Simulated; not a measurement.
The cost of calculations on GePNH5

GePNH5 (SMILES [NH2][GeH][PH2]) has 8 atoms, and is taken here as neutral and with spin multiplicity 2. A run at the CCSD(T)/def2-SVP level (89 basis functions) needed 8.1 s, on 2 threads of an Intel Xeon 6975P-C (Granite Rapids).

Neighbour distances include: Ge–P 2.38 Å, Ge–N 1.86 Å, Ge–H 1.57 Å, P–H 1.43 Å. Single points, run with an electronic-structure code. Settings: unrestricted. Each one ran with 2 threads of an Intel Xeon 6975P-C (Granite Rapids).

Method   Basis                       Energy (hartree)  Correlation energy (hartree)  Dipole (D)  Wall time  Notes
PBE0     def2-TZVPD (179 functions)  −2475.67557       –                             1.62        4.8 s      also forces
MP2      def2-TZVPP (191 functions)  −2474.10279       −0.61337                      –           3.3 s      15 frozen orbitals
CCSD(T)  def2-SVP (89 functions)     −2473.59696       −0.56314                      –           8.1 s      15 frozen orbitals

No ratio to PBE0/def2-TZVPD is drawn for MP2/def2-TZVPP or CCSD(T)/def2-SVP, since the runs differ in settings.

Another geometry was used too. Neighbour distances include: Ge–P 2.37 Å, Ge–N 1.84 Å, Ge–H 1.59 Å, P–H 1.39 Å. Single point, computed with an electronic-structure code. Settings: def2-SVP (89 functions); unrestricted; no search from other starts. r²SCAN-D4 took 1.4 s on 2 threads of an Intel Xeon 6975P-C (Granite Rapids). Result: energy −2475.61802 hartree.

The CCSD(T)/def2-SVP run was launched with:
    dft run input.yaml --threads 2 --pin off --max-ram 4350MiB --events-out events.jsonl --progress --plain --runs-dir runs

Each time is the wall time of a single run on a host shared with other jobs, which makes it rough. The program was a development build of December 2026, and later builds may differ in speed. Unless noted, its times include a search for a lower state from other starts. Results belong to these settings; their convergence is not shown here.
